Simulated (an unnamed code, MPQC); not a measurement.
The cost of calculations on LiHS

LiHS has 3 atoms, and is taken here with a charge of +1 and with spin multiplicity 2. A run at the CCSD(T)/def2-QZVPP level (135 basis functions) took 15 s in the unnamed code, on 2 threads of an AMD EPYC 7R13 (Zen 3).

Neighbour distances: Li–S 2.14 Å, S–H 1.34 Å. Single points, run with the unnamed code. Settings: unrestricted. Each run used 2 threads of an AMD EPYC 7R13 (Zen 3).

Method     Basis                       Energy (hartree)  Correlation energy (hartree)  Wall time  Notes
PBE-D4     def2-TZVPP (75 functions)   −405.86412        –                             1.9 s
r²SCAN-D4  def2-TZVPP (75 functions)   −406.03098        –                             3.4 s
B3LYP-D4   def2-TZVPP (75 functions)   −406.09030        –                             1.3 s
PBE0-D4    def2-TZVPP (75 functions)   −405.90424        –                             1.3 s
ωB97M-V    def2-TZVPP (75 functions)   −406.02936        –                             6.5 s
B2PLYP     def2-TZVPP (75 functions)   −405.93168        –                             1.6 s      5 frozen orbitals
CCSD(T)    def2-TZVPP (75 functions)   −405.57694        −0.21762                      2.1 s      5 frozen orbitals
CCSD(T)    def2-QZVPP (135 functions)  −405.60300        −0.23121                      15 s       5 frozen orbitals

No ratio to PBE-D4/def2-TZVPP is drawn for the higher levels, because of different settings or searches for a lower state.

Another geometry was used too. Neighbour distances: Li–S 2.14 Å, S–H 1.32 Å. Single points, run with MPQC 2.3.1. Settings: unrestricted; started from an earlier run. Hardware for each run: 1 thread of an Arm Neoverse V1.

Method  Basis                    Energy (hartree)  Wall time  Notes
BP86    6-311G** (50 functions)  −406.09069        38 s
B3LYP   6-31+G* (42 functions)   −406.04764        12 s       also forces

No cost ratio is given, since the runs differ in settings.

The CCSD(T)/def2-QZVPP run was launched with:
    dft run in.yaml --threads 2 --pin off --events-out ev --progress --plain --max-ram 32768MiB --backend cpu

Each time is the wall time of a single run on a shared host, where other jobs can slow it. The unnamed code was a development build of December 2026, and later builds may differ in speed. Unless noted, its times include a search for a lower state from other starts. The results hold for the settings shown, and need not be converged.
